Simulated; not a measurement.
# The cost of calculations on CH8GeSSi

CH8GeSSi (SMILES C[SiH2][S][GeH3]) has 12 atoms, and is taken here as neutral and with spin multiplicity 3, which need not be its ground state. A run at the PBE0/def2-TZVPD level (252 basis functions) needed 37 s, on 2 threads of an Arm Neoverse V1.

Neighbour distances include: Ge–S 2.25 Å, Si–S 2.17 Å, Si–C 1.88 Å, Ge–H 1.54 Å. Single point, computed with an electronic-structure code. Settings: def2-TZVPD (252 functions); unrestricted. PBE0 took 37 s on 2 threads of an Arm Neoverse V1. Result: energy −2806.93135 hartree.

Another geometry was used too. Neighbour distances include: Ge–S 2.19 Å, Si–S 2.17 Å, Si–C 1.89 Å, Ge–H 1.50 Å. Single point, run with an electronic-structure code. Settings: def2-SVP (122 functions); unrestricted; no search from other starts. r²SCAN-D4 took 6.3 s on 2 threads of an Arm Neoverse V1. Result: energy −2806.85584 hartree.

The PBE0/def2-TZVPD run was launched with `dft run input.yaml --threads 2 --pin off --max-ram 4350MiB --events-out events.jsonl --progress --plain --runs-dir runs`.

Times are wall-clock times, each measured once on a shared host, where other jobs can slow it. The times of the program are those of a development build of December 2026. Unless noted, its times include a search for a lower state from other starts. Results belong to these settings; their convergence is not shown here.
